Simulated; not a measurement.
What BLYP and CCSD(T) cost for CH7BFNSi

CH7BFNSi (SMILES BC[SiH](N)F) has 12 atoms, and is taken here as neutral and with spin multiplicity 1. A run at the CCSD(T)/def2-TZVPP level (264 basis functions) finished in 43 s, on 4 threads of an Intel Xeon 6975P-C (Granite Rapids).

Neighbour distances include: Si–F 1.61 Å, Si–N 1.70 Å, Si–C 1.87 Å, B–C 1.54 Å. Single points, computed with an electronic-structure code. Each one ran with 4 threads of an Intel Xeon 6975P-C (Granite Rapids).

Method      Basis                       Energy (hartree)  Correlation energy (hartree)  HOMO–LUMO gap (eV)  Dipole (D)  Wall time  Notes
BLYP-D4     def2-TZVPP (264 functions)  −511.39826        –                             4.44                –           1.1 s
revPBE-D4   def2-TZVPP (264 functions)  −511.33791        –                             4.47                –           1.1 s
B97M-V      def2-TZVPP (264 functions)  −511.34849        –                             5.10                –           3.8 s
r²SCAN-D4   def2-TZVPP (264 functions)  −511.31467        –                             5.11                2.71        2.1 s      also forces
HSE06-D4    def2-TZVPP (264 functions)  −511.07074        –                             6.09                –           1.8 s
PBE0-D4     def2-TZVPP (264 functions)  −511.08952        –                             6.89                –           1.6 s
r²SCANh-D4  def2-TZVPP (264 functions)  −511.30413        –                             6.00                –           2.4 s
B2PLYP      def2-TZVPP (264 functions)  −511.17349        –                             –                   –           2.9 s      9 frozen orbitals
MP2         def2-QZVPP (508 functions)  −510.60808        −0.92808                      –                   –           13 s       9 frozen orbitals
RPA@PBE     def2-TZVPP (264 functions)  −511.02685        −1.42395                      –                   –           3.1 s      9 frozen orbitals
CCSD(T)     def2-TZVPP (264 functions)  −510.59531        −0.93562                      –                   –           43 s       9 frozen orbitals

On like hardware and at like settings, B2PLYP/def2-TZVPP took about 2.5 times as long as BLYP-D4/def2-TZVPP, RPA@PBE/def2-TZVPP about 2.7 times and CCSD(T)/def2-TZVPP about 37 times. No ratio to BLYP-D4/def2-TZVPP is drawn for r²SCAN-D4/def2-TZVPP or MP2/def2-QZVPP, since the runs differ in settings.

The CCSD(T)/def2-TZVPP run was launched with:
    dft run in.yaml --threads 4 --pin off --events-out ev --progress --plain --max-ram 10444MiB

Each time is the wall time of a single run on a host shared with other jobs, which makes it rough. The times of the program are those of a development build of December 2026. Unless noted, its times include a search for a lower state from other starts. Results belong to these settings; their convergence is not shown here.
